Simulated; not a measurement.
# The cost of calculations on SnBr2Cl2

SnBr2Cl2 has 5 atoms, and is taken here as neutral and with spin multiplicity 3, which need not be its ground state. A run at the CCSD(T)/def2-SVP level (126 basis functions) finished in 2.0 min, on 2 threads of an Arm Neoverse V2.

Neighbour distances: Sn–Br 2.66 to 2.88 Å, Br–Br 2.91 Å, Sn–Cl 2.38 Å. Single points, computed with an electronic-structure code. Settings: unrestricted; core potential. Hardware for each run: 2 threads of an Arm Neoverse V2.

| Method | Basis | Energy (hartree) | Correlation energy (hartree) | Wall time | Notes |
| --- | --- | --- | --- | --- | --- |
| MP2 | def2-TZVPP (230 functions) | −6278.52178 | −1.21584 | 31 s | 32 frozen orbitals |
| CCSD(T) | def2-SVP (126 functions) | −6277.21019 | −0.86049 | 2.0 min | 32 frozen orbitals |

No cost ratio is given, since the runs differ in settings.

The CCSD(T)/def2-SVP run was launched with `dft run input.yaml --threads 2 --pin off --max-ram 6090MiB --events-out events.jsonl --progress --plain --runs-dir runs`.

Times are wall-clock times, each measured once on a host shared with other jobs, which makes it rough. The times of the program are those of a development build of December 2026. Unless noted, its times include a search for a lower state from other starts. Results belong to these settings; their convergence is not shown here.
